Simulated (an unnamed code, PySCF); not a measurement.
# C6H4BrCl at 4 levels of theory: results, times and hardware

C6H4BrCl (SMILES Clc1ccccc1Br) has 12 atoms, and is taken here as neutral and with spin multiplicity 1. A run at the CCSD(T)/def2-SVP level (154 basis functions) took 44 s in the unnamed code, on 4 threads of an Arm Neoverse V2.

Neighbour distances: C–Br 1.89 Å, C–Cl 1.73 Å, C–C 1.39 to 1.41 Å, C–H 1.09 Å. Single points, run with the unnamed code. Hardware for each run: 4 threads of an Arm Neoverse V2.
- MP2 (def2-TZVPP, 332 functions; 20 frozen orbitals): 11 s; energy −3262.94499 hartree, correlation energy −1.40923 hartree
- CCSD(T) (def2-SVP, 154 functions; 20 frozen orbitals): 44 s; energy −3262.03959 hartree, correlation energy −1.22841 hartree

No cost ratio is given, since the runs differ in settings.

Another geometry was used too. Neighbour distances: C–Br 1.90 Å, C–Cl 1.72 Å, C–C 1.38 to 1.39 Å, C–H 1.08 Å. Single point, run with PySCF 2.14.0 (with in-house routines). Settings: def2-SVP (154 functions); density fitting; continuum solvent, water. PBE0 result: energy −3264.06026 hartree, HOMO–LUMO gap 6.54 eV, dipole 3.27 D.

Neighbour distances: C–Br 1.90 Å, C–Cl 1.72 Å, C–C 1.38 to 1.39 Å, C–H 1.08 Å. Single point, run with the unnamed code. Settings: def2-SVP (154 functions); no search from other starts. r²SCAN-D4 took 2.2 s on 4 threads of an Arm Neoverse V2. Result: energy −3264.60730 hartree.

The CCSD(T)/def2-SVP run was launched with `dft run input.yaml --threads 4 --pin off --max-ram 7830MiB --events-out events.jsonl --progress --plain --runs-dir runs`.

Times are wall-clock times, each measured once on a host shared with other jobs, which makes it rough. The unnamed code was a development build of December 2026, and later builds may differ in speed. Unless noted, its times include a search for a lower state from other starts. The results hold for the settings shown, and need not be converged.
